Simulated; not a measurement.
What HF and r²SCAN cost for C2HNSe

C2HNSe (SMILES [CH-]=[N+]=C=[Se]) has 5 atoms, and is taken here as neutral and with spin multiplicity 1. A run at the r²SCAN-D4/def2-SVP level (79 basis functions) finished in 2.5 s, on 1 thread of an AMD EPYC 7R43 (Zen 3). Every run below took under ten seconds.

Neighbour distances: C–Se 1.70 Å, C–N 1.22 to 1.25 Å, C–H 1.09 Å. Single points, computed with an electronic-structure code. Each run used 1 thread of an AMD EPYC 7R43 (Zen 3).

Method     Basis                    Energy (hartree)  Wall time  Notes
r²SCAN-D4  def2-SVP (79 functions)  −2532.51553       2.5 s      no search from other starts
HF         STO-3G (34 functions)    −2502.49651       0.30 s

No cost ratio is given, since the runs differ in settings.

The r²SCAN-D4/def2-SVP run was launched with:
    dft run input.yaml --threads 1 --pin off --max-ram 2610MiB --events-out events.jsonl --progress --plain --runs-dir runs

Times are wall-clock times, each measured once on a host shared with other jobs, which makes it rough. The times of the program are those of a development build of December 2026. Unless noted, its times include a search for a lower state from other starts. Results belong to these settings; their convergence is not shown here.
